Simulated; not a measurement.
# The cost of calculations on Na2N2H4

Na2N2H4 has 8 atoms, and is taken here as neutral and with spin multiplicity 1. A run at the CCSD(T)/def2-TZVPP level (182 basis functions) finished in 40 s, on 4 threads of an AMD EPYC 7B13 (Zen 3), building on an earlier run. Every run below took under a minute.

Neighbour distances: Na–Na 2.85 Å, Na–N 2.26 Å, N–H 1.02 Å. Single points, computed with an electronic-structure code. Settings: no search from other starts; started from an earlier run. Hardware for each run: 4 threads of an AMD EPYC 7B13 (Zen 3).

| Method | Basis | Energy (hartree) | Correlation energy (hartree) | HOMO–LUMO gap (eV) | Wall time | Notes |
| --- | --- | --- | --- | --- | --- | --- |
| PBE-D4 | def2-TZVP (150 functions) | −436.23209 | – | 2.48 | 0.90 s |  |
| revPBE-D4 | def2-TZVP (150 functions) | −436.49054 | – | 2.41 | 0.90 s |  |
| r²SCAN-D4 | def2-TZVP (150 functions) | −436.47322 | – | 3.15 | 1.8 s | also forces |
| HF | def2-TZVP (150 functions) | −435.01474 | – | 8.60 | 0.60 s |  |
| B3LYP-D4 | def2-TZVP (150 functions) | −436.63910 | – | 3.80 | 1.2 s |  |
| PBE0-D4 | def2-TZVP (150 functions) | −436.26232 | – | 4.23 | 1.2 s |  |
| r²SCAN0-D4 | def2-TZVP (150 functions) | −436.44066 | – | 4.68 | 2.0 s |  |
| MP2 | def2-TZVP (150 functions) | −435.82026 | −0.80550 | – | 0.85 s | 4 frozen orbitals |
| RPA@PBE | def2-TZVP (150 functions) | −436.22185 | −1.23837 | – | 1.9 s | 4 frozen orbitals |
| CCSD(T) | def2-TZVPP (182 functions) | −435.88514 | −0.86696 | – | 40 s | 4 frozen orbitals |

No ratio to PBE-D4/def2-TZVP is drawn for the higher levels, because of different settings or a start from an earlier run.

The CCSD(T)/def2-TZVPP run was launched with `dft run in.yaml --threads 4 --pin off --events-out ev --progress --plain --max-ram 3916MiB`.

Times are wall-clock times, each measured once on a shared host, where other jobs can slow it. The times of the program are those of a development build of December 2026. The results hold for the settings shown, and need not be converged.
